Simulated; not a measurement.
# The cost of calculations on CH9N4Nb

CH9N4Nb has 15 atoms, and is taken here with a charge of −1 and with spin multiplicity 2. A run at the PBE0-D4/def2-TZVPD level (306 basis functions) finished in 16 s, on one NVIDIA H100 GPU and 2 threads of an AMD EPYC 7R13 (Zen 3). Every run below took under a minute.

Neighbour distances: Nb–N 1.75 to 1.99 Å, C–N 1.42 Å, N–H 1.02 Å, C–H 1.11 Å. Single points, run with an electronic-structure code. Settings: def2-TZVPD (306 functions); unrestricted; no search from other starts; core potential. Each one ran with one NVIDIA H100 GPU and 2 threads of an AMD EPYC 7R13 (Zen 3).

| Method | Energy (hartree) | Wall time | Notes |
| --- | --- | --- | --- |
| PBE-D4 | −319.45999 | 14 s | started from an earlier run |
| HF | −317.43209 | 15 s | started from an earlier run |
| PBE0-D4 | −319.41762 | 16 s |  |

No ratio to PBE-D4 is drawn for PBE0-D4, since the runs differ in settings. The highest filled level lies above zero in at least one run, where the extra charge is then held only by the finite basis.

The PBE0-D4 run was launched with `dft run in.yaml --threads 2 --pin off --events-out ev --progress --plain --max-ram 32768MiB --backend cuda --devices 0, --max-vram 18GiB`.

Each time is the wall time of a single run on a host shared with other jobs, which makes it rough. Other jobs may have used the GPU too. The program was a development build of December 2026, and later builds may differ in speed. Results belong to these settings; their convergence is not shown here.
